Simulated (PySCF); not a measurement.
# How long does TPSSh take for EuS4?

EuS4 has 5 atoms, and is taken here with a charge of −1 and with spin multiplicity 1. A run at the TPSSh level (105 basis functions) took 4.2 s in PySCF, on 2 threads of an AMD EPYC 9R45 (Zen 5), building on an earlier run. Every run below took under ten seconds.

Neighbour distances: Eu–S 2.65 Å, S–S 2.18 Å. Single points with forces, computed with PySCF 2.14.0. Settings: Eu lcecp-1-SVP with ECP52, S def2-SVP (105 functions); density fitting; 6 f electrons in the core, outside the multiplicity; started from an earlier run. Each one ran with 2 threads of an AMD EPYC 9R45 (Zen 5).
- BLYP: 4.0 s; energy −1627.78212 hartree, HOMO–LUMO gap 1.45 eV
- HF: 2.0 s; energy −1624.71909 hartree, HOMO–LUMO gap 7.97 eV
- TPSSh: 4.2 s; energy −1627.90043 hartree, HOMO–LUMO gap 2.59 eV
- ωB97X: 4.8 s; energy −1627.80414 hartree, HOMO–LUMO gap 7.05 eV

No ratio to BLYP is drawn for TPSSh or ωB97X, because of a start from an earlier run.

The TPSSh run was launched with `OMP_NUM_THREADS=2 python run.py`.

Times are wall-clock times, each measured once on a host shared with other jobs, which makes it rough. Results belong to these settings; their convergence is not shown here.
